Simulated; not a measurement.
What PBE and HSE06 cost for Li15Nb17O48

The system is a supercell of composition Li15Nb17O48. A run at the HSE06 level (80 atoms, 1×1×1 k mesh) took 96 s, on 8 threads of an Arm Neoverse V2, building on an earlier run. Every run below took under five minutes.

Cell: 80 atoms, edges of 11.101 Å, angles of 55.7°, 10.90 Å³ per atom. Single points with forces, run with an electronic-structure code. Settings: a 1×1×1 k mesh; no spin polarisation. Each run used 8 threads of an Arm Neoverse V2.

Method  Basis                         Gap (eV)  Largest force (eV/Å)  Wall time  Notes
PBE     PAW (an earlier set), 420 eV  0.60      0.015                 2.6 s      started from an earlier run
r²SCAN  PAW (an earlier set), 500 eV  0.72      0.238                 12 s
HSE06   PAW (an earlier set), 420 eV  1.32      0.679                 96 s       started from an earlier run; also populations and analysis of states

No ratio to PBE is drawn for r²SCAN or HSE06, since the runs differ in settings. From PBE to HSE06 the gap goes from 0.60 to 1.32 eV.

The HSE06 run was launched with:
    dft run input.yaml --threads 8 --pin off --max-ram 18841MiB --backend cpu --events-out ev --progress --plain --runs-dir out

Times are wall-clock times, each measured once on a host shared with other jobs, which makes it rough. The times of the program are those of a development build of December 2026. Gaps lie between the cell's highest filled and lowest empty level on the k mesh. The 1×1×1 mesh is coarse, and a denser one would cost more. Results belong to these settings; their convergence is not shown here.
